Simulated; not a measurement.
Timings for HfH2Se2F2: PBE, CCSD(T) and more

HfH2Se2F2 has 7 atoms, and is taken here with a charge of +1 and with spin multiplicity 2. A run at the CCSD(T)/def2-TZVPP level (242 basis functions) took 43 s, on one NVIDIA H100 GPU and 2 threads of an AMD EPYC 7R13 (Zen 3).

Neighbour distances: Hf–Se 2.56 to 2.57 Å, Hf–F 1.89 Å, Se–H 1.47 Å. Single points, run with an electronic-structure code. Settings: unrestricted; core potential.

Method     Basis                       Energy (hartree)  Correlation energy (hartree)  Wall time  Hardware                                            Notes
PBE-D4     def2-TZVPP (242 functions)  −5051.17389       –                             17 s       2 threads, AMD EPYC 7R13 (Zen 3)
r²SCAN-D4  def2-TZVPP (242 functions)  −5051.97496       –                             39 s       2 threads, AMD EPYC 7R13 (Zen 3)
B3LYP-D4   def2-TZVPP (242 functions)  −5052.14421       –                             35 s       2 threads, AMD EPYC 7R13 (Zen 3)
PBE0-D4    def2-TZVPP (242 functions)  −5051.27615       –                             25 s       2 threads, AMD EPYC 7R13 (Zen 3)
ωB97M-V    def2-TZVPP (242 functions)  −5051.63491       –                             2.4 min    2 threads, AMD EPYC 7R13 (Zen 3)
B2PLYP     def2-TZVPP (242 functions)  −5051.07766       –                             56 s       2 threads, AMD EPYC 7R13 (Zen 3)                    20 frozen orbitals
MP2        def2-QZVPP (433 functions)  −5049.40209       −2.03393                      12 s       1 × NVIDIA H100 + 2 threads, AMD EPYC 7R13 (Zen 3)  20 frozen orbitals
CCSD(T)    def2-TZVPP (242 functions)  −5048.65679       −1.39389                      43 s       1 × NVIDIA H100 + 2 threads, AMD EPYC 7R13 (Zen 3)  20 frozen orbitals

No ratio to PBE-D4/def2-TZVPP is drawn for the higher levels, because of different hardware or settings or searches for a lower state.

The CCSD(T)/def2-TZVPP run was launched with:
    dft run in.yaml --threads 2 --pin off --events-out ev --progress --plain --max-ram 32768MiB --backend cuda --devices 0, --max-vram 18GiB

Each time is the wall time of a single run on a host shared with other jobs, which makes it rough. Other jobs may have used the GPU too. The program was a development build of December 2026, and later builds may differ in speed. Unless noted, its times include a search for a lower state from other starts. Results belong to these settings; their convergence is not shown here.
